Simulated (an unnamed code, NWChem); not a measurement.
What PBE and CCSD(T) cost for CH6AuN

CH6AuN (SMILES [CH3][Au-][NH3+]) has 9 atoms, and is taken here as neutral and with spin multiplicity 1. A run at the CCSD(T)/def2-QZVPP level (382 basis functions) took 13 s in the unnamed code, on one NVIDIA H100 GPU and 2 threads of an AMD EPYC 7R13 (Zen 3).

Neighbour distances: Au–N 2.17 Å, Au–C 2.02 Å, N–H 1.01 Å, C–H 1.09 Å. Single points, run with the unnamed code. Settings: core potential.

Method     Basis                       Energy (hartree)  Correlation energy (hartree)  HOMO–LUMO gap (eV)  Dipole (D)  Wall time  Hardware                                            Notes
LDA        def2-TZVPP (202 functions)  −231.23626        –                             4.50                –           1.4 s      2 threads, AMD EPYC 7R13 (Zen 3)
revPBE-D4  def2-TZVPP (202 functions)  −232.35438        –                             4.28                –           1.8 s      2 threads, AMD EPYC 7R13 (Zen 3)
B97M-V     def2-TZVPP (202 functions)  −232.25365        –                             4.40                –           7.0 s      2 threads, AMD EPYC 7R13 (Zen 3)
r²SCAN-D4  def2-TZVPP (202 functions)  −232.28449        –                             5.13                5.53        4.0 s      2 threads, AMD EPYC 7R13 (Zen 3)                    also forces
HSE06-D4   def2-TZVPP (202 functions)  −232.15581        –                             5.28                –           2.5 s      2 threads, AMD EPYC 7R13 (Zen 3)
LC-ωPBE    def2-TZVPP (202 functions)  −232.24293        –                             10.44               –           2.2 s      2 threads, AMD EPYC 7R13 (Zen 3)
PBE0-D4    def2-TZVPP (202 functions)  −232.16234        –                             6.04                –           2.4 s      2 threads, AMD EPYC 7R13 (Zen 3)
PBE-QIDH   def2-TZVPP (202 functions)  −232.02801        –                             –                   –           4.6 s      2 threads, AMD EPYC 7R13 (Zen 3)                    2 frozen orbitals
RPA@PBE    def2-TZVPP (202 functions)  −232.14246        −1.52749                      –                   –           4.5 s      2 threads, AMD EPYC 7R13 (Zen 3)                    2 frozen orbitals
CCSD(T)    def2-TZVPP (202 functions)  −231.73981        −1.08425                      –                   –           2.2 s      1 × NVIDIA H100 + 2 threads, AMD EPYC 7R13 (Zen 3)  2 frozen orbitals
CCSD(T)    def2-QZVPP (382 functions)  −231.85339        −1.19228                      –                   –           13 s       1 × NVIDIA H100 + 2 threads, AMD EPYC 7R13 (Zen 3)  2 frozen orbitals

On like hardware and at like settings, PBE0-D4/def2-TZVPP took about 1.3 times as long as revPBE-D4/def2-TZVPP, PBE-QIDH/def2-TZVPP about 2.5 times and RPA@PBE/def2-TZVPP about 2.5 times. No ratio to revPBE-D4/def2-TZVPP is drawn for r²SCAN-D4/def2-TZVPP, CCSD(T)/def2-TZVPP or CCSD(T)/def2-QZVPP, since the runs differ in hardware or settings.

Neighbour distances: Au–N 2.17 Å, Au–C 2.02 Å, N–H 1.01 Å, C–H 1.09 Å. Single points with forces, run with NWChem 7.3.0. Settings: core potential.

Method  Basis                      Energy (hartree)  HOMO–LUMO gap (eV)  Dipole (D)  Hardware
BP86    def2-TZVP (138 functions)  −232.42920        4.51                5.46        1 thread, Intel Xeon Platinum 8488C (Sapphire Rapids)
TPSS    def2-SVP (90 functions)    −232.14482        –                   –           1 thread, Intel Xeon 6975P-C (Granite Rapids)
HF      def2-SVP (90 functions)    −230.53474        11.28               6.46        1 thread, Intel Xeon Platinum 8488C (Sapphire Rapids)
M06-2X  def2-TZVP (138 functions)  −232.10333        7.55                5.81        1 thread, Intel Xeon 6975P-C (Granite Rapids)

No ratio to BP86/def2-TZVP is drawn for TPSS/def2-SVP or M06-2X/def2-TZVP, since the runs differ in hardware or settings.

The geometry is the same as just above. Single points, run with the unnamed code. Settings: def2-SVP (90 functions); core potential. Hardware for each run: 1 thread of an Arm Neoverse V2.

Method  Energy (hartree)  Correlation energy (hartree)  HOMO–LUMO gap (eV)  Wall time  Notes
PBE     −232.06829        –                             4.66                6.9 s
MP2     −231.26505        −0.73031                      –                   3.0 s      2 frozen orbitals

On like hardware and at like settings, MP2 took about 0.43 times as long as PBE. A ratio under one can come from fewer iterations or a quieter host.

The CCSD(T)/def2-QZVPP run was launched with:
    dft run in.yaml --threads 2 --pin off --events-out ev --progress --plain --max-ram 22528MiB --backend cuda --devices 0, --max-vram 18GiB

Times are wall-clock times, each measured once on a shared host, where other jobs can slow it. Other jobs may have used the GPU too. The unnamed code was a development build of December 2026, and later builds may differ in speed. Unless noted, its times include a search for a lower state from other starts. Results belong to these settings; their convergence is not shown here.
